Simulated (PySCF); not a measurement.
Timings for C2H4FGaO: BP86, PBE0 and more

C2H4FGaO has 9 atoms, and is taken here as neutral and with spin multiplicity 1. A run at the PBE0/def2-SVP level (108 basis functions) needed 71 s in PySCF, on 1 thread of an Intel Xeon at 2.7 GHz. Every run below took under five minutes.

Neighbour distances include: Ga–O 2.22 Å, Ga–C 2.11 Å, C–F 1.39 Å, C–O 1.36 to 1.39 Å. Single points with forces, computed with PySCF 2.14.0. Each run used 1 thread of an Intel Xeon at 2.7 GHz.

Method  Basis                     Energy (hartree)  HOMO–LUMO gap (eV)  Dipole (D)  Wall time  Notes
BP86    6-311G** (140 functions)  −2178.74405       2.44                0.61        99 s
HF      def2-SVP (108 functions)  −2175.03549       9.35                2.15        23 s
B3LYP   6-31G* (103 functions)    −2178.20832       3.77                0.59        64 s       Cartesian functions
PBE0    def2-SVP (108 functions)  −2177.47808       4.17                0.85        71 s

With matching settings and hardware, PBE0/def2-SVP took about 3.1 times as long as HF/def2-SVP. No ratio to HF/def2-SVP is drawn for B3LYP/6-31G*, since the runs differ in settings.

The PBE0/def2-SVP run was launched with:
    OMP_NUM_THREADS=1 python run.py

Times are wall-clock times, each measured once on a shared host, where other jobs can slow it. Results belong to these settings; their convergence is not shown here.
